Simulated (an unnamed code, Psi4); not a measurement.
# BOCl2: results and run times by method

BOCl2 has 4 atoms, and is taken here with a charge of −1 and with spin multiplicity 1. A run at the CCSD(T)/def2-TZVPPD level (179 basis functions) needed 20 s in the unnamed code, on 2 threads of an Arm Neoverse V2.

Neighbour distances: B–Cl 1.87 Å, B–O 1.25 Å. Single points, computed with the unnamed code. Settings: def2-TZVPPD (179 functions). Each one ran with 2 threads of an Arm Neoverse V2.

| Method | Energy (hartree) | Correlation energy (hartree) | HOMO–LUMO gap (eV) | Wall time | Notes |
| --- | --- | --- | --- | --- | --- |
| PBE-D4 | −1020.26559 | – | – | 2.0 s |  |
| r²SCAN-D4 | −1020.63953 | – | – | 4.2 s |  |
| B3LYP-D4 | −1020.79149 | – | – | 3.4 s |  |
| PBE0-D4 | −1020.33605 | – | 5.89 | 3.1 s |  |
| ωB97M-V | −1020.68186 | – | – | 9.0 s |  |
| CCSD(T) | −1019.58243 | −0.78828 | – | 20 s | 12 frozen orbitals |

At the same numerical settings on the same kind of machine, r²SCAN-D4 took about 2.1 times as long as PBE-D4, ωB97M-V about 4.4 times and CCSD(T) about 9.8 times.

Another geometry was used too. Neighbour distances: B–Cl 1.74 Å, B–O 1.33 Å. Single points with forces, computed with Psi4 1.11. Settings: aug-cc-pVDZ (100 functions). Each one ran with 1 thread of an Intel Xeon 6975P-C (Granite Rapids).

| Method | Energy (hartree) | HOMO–LUMO gap (eV) |
| --- | --- | --- |
| revPBE | −1020.48674 | 2.95 |
| r²SCAN | −1020.57603 | 3.88 |
| PBE0 | −1020.27246 | 5.00 |

The highest filled level lies above zero in at least one run, where the extra charge is then held only by the finite basis.

The CCSD(T)/def2-TZVPPD run was launched with `dft run in.yaml --threads 2 --pin off --events-out ev --progress --plain --max-ram 4352MiB`.

Each time is the wall time of a single run on a host shared with other jobs, which makes it rough. The times of the unnamed code are those of a development build of December 2026. Unless noted, its times include a search for a lower state from other starts. Results belong to these settings; their convergence is not shown here.
